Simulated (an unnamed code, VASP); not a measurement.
# CaPd2As2: results and run times by method

The system is a crystal of composition CaPd2As2. A run at the PBE0 level (5 atoms, 3×3×3 k mesh) finished in VASP.

Starting cell: 5 atoms, space group I4/mmm, edges of 5.953 Å, angles of 137.6°, 137.6° and 61.6°, 19.00 Å³ per atom. Relaxations of cell and atoms, run with the unnamed code. Settings: no spin polarisation.
- PBE-D4 (plane waves to 420 eV with PAW; 9×9×9 mesh): 15 s on 2 threads of an Intel Xeon 6975P-C (Granite Rapids); relaxed volume 18.78 Å³/atom, no gap
- revPBE-D4 (plane waves to 420 eV with PAW; 9×9×9 mesh): 19 s on 2 threads of an Intel Xeon 6975P-C (Granite Rapids); relaxed volume 18.71 Å³/atom, no gap
- r²SCAN (plane waves to 500 eV with PAW; 9×9×9 mesh): 87 s on 2 threads of an Arm Neoverse V2; relaxed volume 18.91 Å³/atom, no gap
- r²SCAN (plane waves to 500 eV with PAW; 12×12×12 mesh): 94 s on 4 threads of an Arm Neoverse V1; relaxed volume 18.92 Å³/atom, no gap

No ratio to PBE-D4 is drawn for r²SCAN (9×9×9 mesh) or r²SCAN (12×12×12 mesh), since the runs differ in hardware and settings.

Another cell: 5 atoms, space group I4/mmm, edges of 4.336, 4.336 and 5.838 Å, angles of 68.2°, 68.2° and 90°, 18.68 Å³ per atom. Single point with forces, stress and fields on a grid, computed with VASP 6.6.1. Settings: plane waves to 400 eV with PAW (As, Ca_sv, Pd); a 3×3×3 k mesh; no spin polarisation; PBE0. Result: no gap, pressure −0.4 GPa, largest force 1.406 eV/Å.

The forces show that the atoms are well away from equilibrium.

Each step of the PBE0 run was launched with `mpirun -np 1 vasp_std > vasp.out`.

Each time is the wall time of a single run on a shared host, where other jobs can slow it. The times of the unnamed code are those of a development build of December 2026. The 3×3×3 mesh is coarse, and a denser one would cost more. Results belong to these settings; their convergence is not shown here.
